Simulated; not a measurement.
# The cost of calculations on SnH4O2Cl2

SnH4O2Cl2 has 9 atoms, and is taken here as neutral and with spin multiplicity 1. A geometry optimisation at the PBE0/def2-SVP level (110 basis functions) needed 2.0 min, on 2 threads of an Intel Xeon Platinum 8259CL (Cascade Lake). Every run below took under five minutes.

Neighbour distances at the start: Sn–Cl 2.33 Å, Sn–O 1.97 Å, Sn–H 1.73 Å, O–H 0.97 to 0.98 Å. No bond of normal length joins SnH2OCl2 and H2O, which come within 1.87 Å. Geometry optimisation, run with an electronic-structure code. Settings: def2-SVP (110 functions); core potential. PBE0 took 2.0 min on 2 threads of an Intel Xeon Platinum 8259CL (Cascade Lake). Result: energy −1286.78666 hartree, dipole 2.21 D.

Neighbour distances at the start: Sn–Cl 2.33 to 2.40 Å, Sn–O 1.99 Å, Sn–H 1.71 Å, O–H 0.97 to 0.99 Å. No bond of normal length joins SnH2OCl2 and H2O, which come within 2.02 Å. Geometry optimisation, run with an electronic-structure code. Settings: def2-SVP (110 functions); core potential. r²SCAN-D4 took 12 s on 4 threads of an Intel Xeon 6975P-C (Granite Rapids). Result: energy −1287.19567 hartree, dipole 3.05 D.

The PBE0 run was launched with `dft run input.yaml --threads 2 --pin off --max-ram 3072MiB --backend cpu --events-out ev --progress --plain --runs-dir out`.

Each time is the wall time of a single run on a host shared with other jobs, which makes it rough. The program was a development build of December 2026, and later builds may differ in speed. Unless noted, its times include a search for a lower state from other starts. Results belong to these settings; their convergence is not shown here.
